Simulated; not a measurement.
The cost of calculations on C3H9AlO

C3H9AlO has 14 atoms, and is taken here as neutral and with spin multiplicity 1. A run at the r²SCAN-D4/def2-SVP level (119 basis functions) needed 5.4 s, on 2 threads of an Intel Xeon at 2.5 GHz (Skylake/Cascade Lake). Every run below took under ten seconds.

Neighbour distances include: Al–O 1.65 Å, C–C 1.33 to 1.48 Å, Al–H 1.54 Å, O–H 0.95 Å. No bond of normal length joins C3H6 and AlH3O, which come within 2.47 Å. Single points, run with an electronic-structure code. Each run used 2 threads of an Intel Xeon at 2.5 GHz (Skylake/Cascade Lake).

Method     Basis                     Energy (hartree)  Wall time  Notes
r²SCAN-D4  def2-SVP (119 functions)  −437.03031        5.4 s      no search from other starts
HF         STO-3G (38 functions)     −430.24268        0.98 s

No ratio is drawn from the two times, since the runs differ in settings.

The r²SCAN-D4/def2-SVP run was launched with:
    dft run input.yaml --threads 2 --pin off --max-ram 4350MiB --events-out events.jsonl --progress --plain --runs-dir runs

Times are wall-clock times, each measured once on a shared host, where other jobs can slow it. The program was a development build of December 2026, and later builds may differ in speed. Unless noted, its times include a search for a lower state from other starts. The results hold for the settings shown, and need not be converged.
